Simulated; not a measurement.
# The cost of calculations on C8H5NO

C8H5NO (SMILES C#Cc1cccc(C=O)n1) has 15 atoms, and is taken here as neutral and with spin multiplicity 1. A run at the CCSD(T)/def2-SVP level (165 basis functions) needed 1.8 min, on 2 threads of an Intel Xeon at 2.7 GHz.

Neighbour distances: C–O 1.21 Å, C–N 1.34 Å, C–C 1.21 to 1.50 Å, C–H 1.07 to 1.12 Å. Single points, computed with an electronic-structure code. Hardware for each run: 2 threads of an Intel Xeon at 2.7 GHz.

| Method | Basis | Energy (hartree) | Correlation energy (hartree) | Wall time | Notes |
| --- | --- | --- | --- | --- | --- |
| MP2 | def2-TZVPP (380 functions) | −436.89974 | −1.64694 | 31 s | 10 frozen orbitals |
| CCSD(T) | def2-SVP (165 functions) | −436.21640 | −1.45277 | 1.8 min | 10 frozen orbitals |

No ratio is drawn from the two times, since the runs differ in settings.

Another geometry was used too. Neighbour distances: C–O 1.20 Å, C–N 1.33 Å, C–C 1.20 to 1.48 Å, C–H 1.05 to 1.10 Å. Single point, run with an electronic-structure code. Settings: def2-SVP (165 functions); no search from other starts. r²SCAN-D4 took 4.5 s on 2 threads of an Intel Xeon at 2.7 GHz. Result: energy −437.18267 hartree, HOMO–LUMO gap 3.18 eV.

The CCSD(T)/def2-SVP run was launched with `dft run input.yaml --threads 2 --pin off --max-ram 5220MiB --events-out events.jsonl --progress --plain --runs-dir runs`.

Each time is the wall time of a single run on a shared host, where other jobs can slow it. The program was a development build of December 2026, and later builds may differ in speed. Unless noted, its times include a search for a lower state from other starts. Results belong to these settings; their convergence is not shown here.
